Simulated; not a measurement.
# C2H6FMoNO at 2 levels of theory: results, times and hardware

C2H6FMoNO has 12 atoms, and is taken here as neutral and with spin multiplicity 1. A run at the r²SCAN-D4/def2-SVP level (131 basis functions) finished in 3.9 s, on 2 threads of an Arm Neoverse V1.

Neighbour distances include: Mo–F 1.79 Å, Mo–O 1.63 Å, Mo–N 2.04 Å, Mo–C 2.06 to 2.18 Å. No bond of normal length joins C2H4FMoNO, H and H, which come within 0.82 Å. Single points, computed with an electronic-structure code. Hardware for each run: 2 threads of an Arm Neoverse V1.

| Method | Basis | Energy (hartree) | HOMO–LUMO gap (eV) | Wall time | Notes |
| --- | --- | --- | --- | --- | --- |
| r²SCAN-D4 | def2-SVP (131 functions) | −377.52465 | 2.85 | 3.9 s | no search from other starts; core potential |
| HF | STO-3G (58 functions) | −4239.89462 | – | 0.73 s |  |

No ratio is drawn from the two times, since the runs differ in settings.

The r²SCAN-D4/def2-SVP run was launched with `dft run input.yaml --threads 2 --pin off --max-ram 6090MiB --events-out events.jsonl --progress --plain --runs-dir runs`.

Each time is the wall time of a single run on a shared host, where other jobs can slow it. The program was a development build of December 2026, and later builds may differ in speed. Unless noted, its times include a search for a lower state from other starts. The results hold for the settings shown, and need not be converged.
